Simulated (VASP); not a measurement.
# Timings for BN: r²SCAN, HSE06 and more

The system is a periodic cell of composition BN. A run at the HSE06 level (4 atoms, 8×6×8 k mesh) took 25 min in VASP, with 4 MPI ranks on an Intel Xeon 6975P-C (Granite Rapids).

Cell: 4 atoms, edges of 2.556, 3.615 and 2.575 Å, angles of 90°, 5.95 Å³ per atom. Single points with forces, stress and bands on a path, run with VASP 6.6.1. Settings: plane waves to 520 eV with PAW (B, N); no spin polarisation. Hardware for each run: 4 MPI ranks on an Intel Xeon 6975P-C (Granite Rapids).
- r²SCAN (9×7×9 mesh): 26 s; gap 4.89 eV, pressure −3.5 GPa, largest force 0.004 eV/Å
- HSE06 (8×6×8 mesh): 25 min; gap 5.71 eV, pressure −8.5 GPa, largest force 0.009 eV/Å
- PBE0 (7×5×7 mesh): 9.6 min; gap 6.46 eV, pressure −8.4 GPa, largest force 0.009 eV/Å

No ratio to r²SCAN is drawn for HSE06 or PBE0, since the runs differ in settings. The times of HSE06 and PBE0 include a first step with PBE, which took 3.7 s and 2.0 s.

Each step of the HSE06 run was launched with `mpirun -np 4 vasp_std > vasp.out`.

Times are wall-clock times, each measured once on a shared host, where other jobs can slow it. Gaps are read on the k mesh, which can miss the band edges. The results hold for the settings shown, and need not be converged.
